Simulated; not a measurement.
# What PBE and CCSDT(Q) cost for ZrOF

ZrOF has 3 atoms, and is taken here with a charge of +1 and with spin multiplicity 5, which need not be its ground state. A run at the CCSDT(Q)/def2-SVP level (59 basis functions) needed 48 s, on one NVIDIA H100 GPU and 2 threads of an AMD EPYC 7R13 (Zen 3). Every run below took under a minute.

Neighbour distances: Zr–F 1.91 Å, Zr–O 2.00 Å. Single points, run with an electronic-structure code. Settings: def2-SVP (59 functions); unrestricted; core potential.

| Method | Energy (hartree) | Correlation energy (hartree) | Wall time | Hardware | Notes |
| --- | --- | --- | --- | --- | --- |
| BLYP | −221.47933 | – | 19 s | 1 thread, AMD EPYC 7R13 (Zen 3) |  |
| PBE | −221.35538 | – | 22 s | 1 thread, AMD EPYC 7R13 (Zen 3) |  |
| r²SCAN | −221.46097 | – | 45 s | 1 thread, AMD EPYC 7R13 (Zen 3) | also forces |
| HF | −220.35061 | – | 5.5 s | 1 thread, AMD EPYC 7R13 (Zen 3) |  |
| B3LYP | −221.52334 | – | 6.5 s | 1 thread, AMD EPYC 7R13 (Zen 3) |  |
| PBE0 | −221.32534 | – | 7.0 s | 1 thread, AMD EPYC 7R13 (Zen 3) | also forces |
| ωB97M-V | −221.37646 | – | 38 s | 1 thread, AMD EPYC 7R13 (Zen 3) | also forces |
| B2PLYP | −221.21878 | – | 10 s | 1 thread, AMD EPYC 7R13 (Zen 3) | 6 frozen orbitals |
| RPA@PBE | −220.88546 | −0.63616 | 26 s | 1 thread, AMD EPYC 7R13 (Zen 3) | 6 frozen orbitals |
| CCSDT(Q) | −220.71181 | −0.36120 | 48 s | 1 × NVIDIA H100 + 2 threads, AMD EPYC 7R13 (Zen 3) | 6 frozen orbitals |

No ratio to PBE is drawn for the higher levels, because of different hardware or settings or searches for a lower state.

The CCSDT(Q) run was launched with `dft run in.yaml --threads 2 --pin off --events-out ev --progress --plain --max-ram 24576MiB --backend cuda --devices 0, --max-vram 18GiB`.

Each time is the wall time of a single run on a host shared with other jobs, which makes it rough. Other jobs may have used the GPU too. The program was a development build of December 2026, and later builds may differ in speed. Unless noted, its times include a search for a lower state from other starts. The results hold for the settings shown, and need not be converged.
